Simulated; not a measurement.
The cost of calculations on C6H3BN2

C6H3BN2 (SMILES N#CC1=CC(C#N)=CB1) has 12 atoms, and is taken here as neutral and with spin multiplicity 1. A run at the CCSD(T)/def2-SVP level (141 basis functions) needed 35 s, on 2 threads of an Intel Xeon Platinum 8375C (Ice Lake). Every run below took under a minute.

Neighbour distances include: C–N 1.16 Å, C–C 1.35 to 1.51 Å, B–C 1.58 to 1.59 Å, C–H 1.09 Å. Single points, run with an electronic-structure code. Each run used 2 threads of an Intel Xeon Platinum 8375C (Ice Lake).

Method   Basis                       Energy (hartree)  Correlation energy (hartree)  Wall time  Notes
MP2      def2-TZVPP (321 functions)  −363.96203        −1.36348                      17 s       9 frozen orbitals
CCSD(T)  def2-SVP (141 functions)    −363.41223        −1.22174                      35 s       9 frozen orbitals

No cost ratio is given, since the runs differ in settings.

Another geometry was used too. Neighbour distances include: C–N 1.15 Å, C–C 1.35 to 1.49 Å, B–C 1.57 to 1.59 Å, C–H 1.08 Å. Single point, run with an electronic-structure code. Settings: def2-SVP (141 functions); no search from other starts. r²SCAN-D4 took 2.2 s on 2 threads of an Intel Xeon Platinum 8375C (Ice Lake). Result: energy −364.21102 hartree, HOMO–LUMO gap 1.65 eV.

The CCSD(T)/def2-SVP run was launched with:
    dft run input.yaml --threads 2 --pin off --max-ram 5220MiB --events-out events.jsonl --progress --plain --runs-dir runs

Each time is the wall time of a single run on a host shared with other jobs, which makes it rough. The program was a development build of December 2026, and later builds may differ in speed. Unless noted, its times include a search for a lower state from other starts. Results belong to these settings; their convergence is not shown here.
